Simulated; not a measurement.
# CH3F2InSe: results and run times by method

CH3F2InSe (SMILES C[Se][In]([F])[F]) has 8 atoms, and is taken here as neutral and with spin multiplicity 1. A run at the CCSD(T)/def2-TZVPP level (233 basis functions) finished in 4.2 min, on 4 threads of an Arm Neoverse V2. Every run below took under five minutes.

Neighbour distances: In–Se 2.46 Å, In–F 1.93 to 1.94 Å, C–Se 1.97 Å, C–H 1.09 Å. Single points, run with an electronic-structure code. Settings: core potential. Each one ran with 4 threads of an Arm Neoverse V2.

| Method | Basis | Energy (hartree) | Correlation energy (hartree) | HOMO–LUMO gap (eV) | Dipole (D) | Wall time | Notes |
| --- | --- | --- | --- | --- | --- | --- | --- |
| BLYP-D4 | def2-TZVPP (233 functions) | −2831.46643 | – | 2.99 | – | 2.1 s |  |
| revPBE-D4 | def2-TZVPP (233 functions) | −2831.28021 | – | 3.17 | – | 1.9 s |  |
| B97M-V | def2-TZVPP (233 functions) | −2830.98298 | – | 3.56 | – | 9.5 s |  |
| r²SCAN-D4 | def2-TZVPP (233 functions) | −2831.44963 | – | 3.56 | 3.97 | 4.8 s | also forces |
| HSE06-D4 | def2-TZVPP (233 functions) | −2830.96428 | – | 4.34 | – | 3.4 s |  |
| PBE0-D4 | def2-TZVPP (233 functions) | −2830.97309 | – | 5.11 | – | 3.1 s |  |
| r²SCANh-D4 | def2-TZVPP (233 functions) | −2831.41825 | – | 4.30 | – | 4.7 s |  |
| B2PLYP | def2-TZVPP (233 functions) | −2830.75966 | – | – | – | 6.0 s | 16 frozen orbitals |
| MP2 | def2-QZVPP (432 functions) | −2829.59279 | −1.78212 | – | – | 19 s | 16 frozen orbitals |
| RPA@PBE | def2-TZVPP (233 functions) | −2829.49768 | −1.83472 | – | – | 7.5 s | 16 frozen orbitals |
| CCSD(T) | def2-TZVPP (233 functions) | −2829.02491 | −1.27525 | – | – | 4.2 min | 16 frozen orbitals |

With matching settings and hardware, B2PLYP/def2-TZVPP took about 2.8 times as long as BLYP-D4/def2-TZVPP, RPA@PBE/def2-TZVPP about 3.5 times and CCSD(T)/def2-TZVPP about 120 times. No ratio to BLYP-D4/def2-TZVPP is drawn for r²SCAN-D4/def2-TZVPP or MP2/def2-QZVPP, since the runs differ in settings.

The CCSD(T)/def2-TZVPP run was launched with `dft run in.yaml --threads 4 --pin off --events-out ev --progress --plain --max-ram 10444MiB`.

Times are wall-clock times, each measured once on a host shared with other jobs, which makes it rough. The times of the program are those of a development build of December 2026. Unless noted, its times include a search for a lower state from other starts. Results belong to these settings; their convergence is not shown here.
